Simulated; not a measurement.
# What LDA and CCSD(T) cost for IBr2

IBr2 has 3 atoms, and is taken here with a charge of −1 and with spin multiplicity 1. A run at the CCSD(T)/def2-TZVPPD level (173 basis functions) took 30 s, on 4 threads of an Arm Neoverse V1, building on an earlier run. Every run below took under a minute.

Neighbour distances: I–Br 2.72 Å. Single points, run with an electronic-structure code. Settings: no search from other starts; core potential; started from an earlier run. Each run used 4 threads of an Arm Neoverse V1.

| Method | Basis | Energy (hartree) | Correlation energy (hartree) | HOMO–LUMO gap (eV) | Wall time | Notes |
| --- | --- | --- | --- | --- | --- | --- |
| LDA | def2-TZVPD (173 functions) | −5438.64883 | – | 2.47 | 1.1 s |  |
| BLYP-D4 | def2-TZVPD (173 functions) | −5446.18154 | – | 2.50 | 2.3 s |  |
| r²SCAN-D4 | def2-TZVPD (173 functions) | −5446.26057 | – | 2.87 | 4.0 s |  |
| HF | def2-TZVPD (173 functions) | −5441.61145 | – | 9.38 | 2.9 s |  |
| HSE06-D4 | def2-TZVPD (173 functions) | −5445.60048 | – | 3.62 | 3.5 s |  |
| PBE0-D4 | def2-TZVPD (173 functions) | −5445.59250 | – | 4.35 | 3.6 s |  |
| r²SCAN0-D4 | def2-TZVPD (173 functions) | −5446.22849 | – | 4.56 | 5.5 s |  |
| MP2 | def2-TZVPD (173 functions) | −5442.68313 | −1.07160 | – | 2.9 s | 22 frozen orbitals |
| RPA@PBE | def2-TZVPD (173 functions) | −5443.02703 | −1.46079 | – | 4.2 s | 22 frozen orbitals |
| CCSD(T) | def2-TZVPPD (173 functions) | −5442.69282 | −1.08129 | – | 30 s | 22 frozen orbitals |

No ratio to LDA/def2-TZVPD is drawn for the higher levels, because of different settings or a start from an earlier run.

The CCSD(T)/def2-TZVPPD run was launched with `dft run in.yaml --threads 4 --pin off --events-out ev --progress --plain --max-ram 3916MiB`.

Times are wall-clock times, each measured once on a host shared with other jobs, which makes it rough. The program was a development build of December 2026, and later builds may differ in speed. The results hold for the settings shown, and need not be converged.
